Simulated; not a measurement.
# C2H8Mg: results and run times by method

C2H8Mg has 11 atoms, and is taken here as neutral and with spin multiplicity 1. A geometry optimisation at the B3LYP/def2-SVP level (86 basis functions) finished in 13 s, on 2 threads of an Intel Xeon 6975P-C (Granite Rapids). Every run below took under a minute.

Neighbour distances at the start: Mg–C 2.10 Å, Mg–H 1.72 Å, C–H 1.09 to 1.11 Å. No bond of normal length joins CH4Mg and CH4, which come within 1.93 Å. Geometry optimisation, run with an electronic-structure code. Settings: def2-SVP (86 functions). B3LYP took 13 s on 2 threads of an Intel Xeon 6975P-C (Granite Rapids). Result: energy −280.97378 hartree, dipole 0.74 D.

Neighbour distances at the start: Mg–C 2.11 Å, Mg–H 1.72 Å, C–H 1.09 to 1.11 Å. No bond of normal length joins CH4Mg and CH4, which come within 1.93 Å. Geometry optimisation, run with an electronic-structure code. Settings: def2-SVP (86 functions). PBE-D4 took 13 s on 2 threads of an Arm Neoverse V2. Result: energy −280.68939 hartree, dipole 1.18 D.

The B3LYP run was launched with `dft run input.yaml --threads 2 --pin off --max-ram 3072MiB --backend cpu --events-out ev --progress --plain --runs-dir out`.

Times are wall-clock times, each measured once on a shared host, where other jobs can slow it. The program was a development build of December 2026, and later builds may differ in speed. Unless noted, its times include a search for a lower state from other starts. The results hold for the settings shown, and need not be converged.
